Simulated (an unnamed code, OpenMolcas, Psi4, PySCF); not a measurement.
CH3NO: results and run times by method

CH3NO has 6 atoms, and is taken here with a charge of +1 and with spin multiplicity 2.

Neighbour distances: N–O 1.19 Å, C–N 1.47 Å, C–H 1.09 Å. Single points, computed with Psi4 1.11. Settings: def2-TZVP (111 functions); unrestricted.

Method      Energy (hartree)  Correlation energy (hartree)  Wall time  Hardware                                       Notes
PBE         −169.33740        –                             28 s       1 thread, Intel Xeon 6975P-C (Granite Rapids)  also forces
r²SCAN      −169.43094        –                             59 s       1 thread, AMD EPYC 9R45 (Zen 5)
HF          −168.58017        –                             9.3 s      1 thread, Intel Xeon 6975P-C (Granite Rapids)  also forces
B3LYP       −169.51842        –                             33 s       1 thread, AMD EPYC 9R45 (Zen 5)                also forces
HSE06       −169.34148        –                             41 s       1 thread, Intel Xeon 6975P-C (Granite Rapids)
PBE0        −169.32633        –                             31 s       1 thread, AMD EPYC 9R45 (Zen 5)                also forces
DSD-PBEP86  −169.23429        –                             26 s       1 thread, Intel Xeon 6975P-C (Granite Rapids)  3 frozen orbitals; density fitting for correlation
MP2         −169.12700        −0.54683                      8.7 s      1 thread, Intel Xeon 6975P-C (Granite Rapids)  3 frozen orbitals
MP3         −169.14162        −0.56145                      25 s       1 thread, Intel Xeon 6975P-C (Granite Rapids)  3 frozen orbitals
CCSD        −169.16478        −0.58461                      1.7 min    1 thread, Intel Xeon 6975P-C (Granite Rapids)  3 frozen orbitals

At the same numerical settings on the same kind of machine, MP3 took about 2.9 times as long as MP2, and CCSD about 12 times. MP2 gives 94 % of the correlation energy of CCSD. The T1 diagnostic reaches 0.069, so coupled cluster is less dependable here than usual.

The geometry is the same as above. Single points, computed with PySCF 2.14.0. Settings: def2-TZVP (111 functions); unrestricted.

Method  Energy (hartree)  Hardware                   Notes
PBE     −169.33740        1 thread, Arm Neoverse V2
r²SCAN  −169.43094        1 thread, Arm Neoverse V2
B3LYP   −169.51842        1 thread, Arm Neoverse V2
B2PLYP  −169.39105        1 thread, Arm Neoverse V1  3 frozen orbitals

The geometry is the same as above. Single points, computed with OpenMolcas 26.06. Settings: def2-TZVP (111 functions); unrestricted. Each one ran with 1 thread of an Arm Neoverse V2.

Method  Energy (hartree)
PBE     −169.33740
r²SCAN  −169.43094
HF      −168.58017
B3LYP   −169.51842

The geometry is the same as above. Single points, run with the unnamed code. Settings: def2-TZVP (111 functions); unrestricted. Each one ran with 1 thread of an Arm Neoverse V1.

Method   Energy (hartree)  Correlation energy (hartree)  Notes
PBE      −169.33740        –
r²SCAN   −169.43095        –
HF       −168.58017        –
PBE0     −169.32633        –
MP2      −169.12700        −0.54683                      3 frozen orbitals
CCSD(T)  −169.19204        −0.61187                      3 frozen orbitals

No ratio to PBE is drawn for the higher levels, because of different settings or searches for a lower state. MP2 gives 89 % of the correlation energy of CCSD(T). The T1 diagnostic reaches 0.049, so coupled cluster is less dependable here than usual.

The CCSD(T) run was launched with:
    dft run run.yaml --threads 1 --pin off --max-ram 3480MiB --events-out events.jsonl --progress --plain --runs-dir runs

Times are wall-clock times, each measured once on a host shared with other jobs, which makes it rough. The unnamed code was a development build of December 2026. The results hold for the settings shown, and need not be converged.
